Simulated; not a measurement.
What PBE and HSE06 cost for EuO

The system is a crystal of composition EuO. A run at the HSE06 level (4 atoms, 6×6×4 k mesh) needed 93 s, on 2 threads of an Arm Neoverse V2, building on an earlier run. Every run below took under five minutes.

Cell: 4 atoms, space group P6_3/mmc, edges of 3.585, 3.585 and 6.321 Å, angles of 90°, 90° and 120°, 17.59 Å³ per atom. Single points with forces, stress and populations, computed with an electronic-structure code. Settings: plane waves to 420 eV with PAW; a 6×6×4 k mesh; spin-polarised. Each run used 2 threads of an Arm Neoverse V2.

Method  Gap (eV)  Pressure (GPa)  Net moment (μB)  Wall time  Notes
PBE+U   0.76      0.0             14.00            36 s       U = 6 eV on Eu
HSE06   0.85      −2.7            14.00            93 s       started from an earlier run; also fields on a grid

No ratio is drawn from the two times, since the runs differ in settings. From PBE+U to HSE06 the gap goes from 0.76 to 0.85 eV.

The HSE06 run was launched with:
    dft run input.yaml --threads 2 --pin off --max-ram 2662MiB --backend cpu --events-out ev --progress --plain --runs-dir out

Times are wall-clock times, each measured once on a host shared with other jobs, which makes it rough. The times of the program are those of a development build of December 2026. With spin, its times can include a search for a lower state. Gaps are read on the k mesh, which can miss the band edges. Results belong to these settings; their convergence is not shown here.
